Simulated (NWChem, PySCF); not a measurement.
# ZrI4 at 11 levels of theory: results, times and hardware

ZrI4 has 5 atoms, and is taken here as neutral and with spin multiplicity 1. A run at the CCSD(T)/def2-SVP level (135 basis functions) finished in 8.5 min in PySCF, on 2 threads of an Intel Xeon 6975P-C (Granite Rapids).

Neighbour distances: Zr–I 2.67 Å. Single points, computed with PySCF 2.14.0. Settings: density fitting; core potential. Each one ran with 2 threads of an Intel Xeon 6975P-C (Granite Rapids).

| Method | Basis | Energy (hartree) | Correlation energy (hartree) | HOMO–LUMO gap (eV) | Wall time | Notes |
| --- | --- | --- | --- | --- | --- | --- |
| PBE-D4 | def2-TZVPP (256 functions) | −1238.15923 | – | 3.20 | 36 s |  |
| SVWN5 | def2-TZVPP (256 functions) | −1236.46345 | – | 3.17 | 30 s |  |
| r²SCAN-D4 | def2-TZVPP (256 functions) | −1238.67967 | – | 3.58 | 45 s |  |
| B3LYP-D4 | def2-TZVPP (256 functions) | −1238.59136 | – | 4.52 | 26 s |  |
| PBE0-D4 | def2-TZVPP (256 functions) | −1238.23365 | – | 4.91 | 23 s |  |
| ωB97M-V | def2-TZVPP (256 functions) | −1238.02339 | – | 8.75 | 87 s |  |
| B2PLYP | def2-TZVPP (256 functions) | −1237.43690 | – | – | 25 s | 16 frozen orbitals |
| MP2 | def2-TZVPP (256 functions) | −1235.82190 | −2.34933 | – | 11 s | 16 frozen orbitals |
| CCSD(T) | def2-SVP (135 functions) | −1234.18775 | −0.76959 | – | 8.5 min | 16 frozen orbitals |

With matching settings and hardware, ωB97M-V/def2-TZVPP took about 2.4 times as long as PBE-D4/def2-TZVPP, B2PLYP/def2-TZVPP about 0.69 times and MP2/def2-TZVPP about 0.32 times. A ratio under one can come from fewer iterations or a quieter host. No ratio to PBE-D4/def2-TZVPP is drawn for CCSD(T)/def2-SVP, since the runs differ in settings.

Neighbour distances: Zr–I 2.67 Å. Single points with forces, run with NWChem 7.3.0. Settings: core potential.

| Method | Basis | Energy (hartree) | HOMO–LUMO gap (eV) | Hardware |
| --- | --- | --- | --- | --- |
| PBE | def2-TZVP (240 functions) | −1238.14370 | – | 1 thread, AMD EPYC 7R43 (Zen 3) |
| PBE0 | def2-SVP (135 functions) | −1238.17247 | 4.89 | 1 thread, Intel Xeon 6975P-C (Granite Rapids) |

The CCSD(T)/def2-SVP run was launched with `python input.py`.

Each time is the wall time of a single run on a shared host, where other jobs can slow it. Results belong to these settings; their convergence is not shown here.
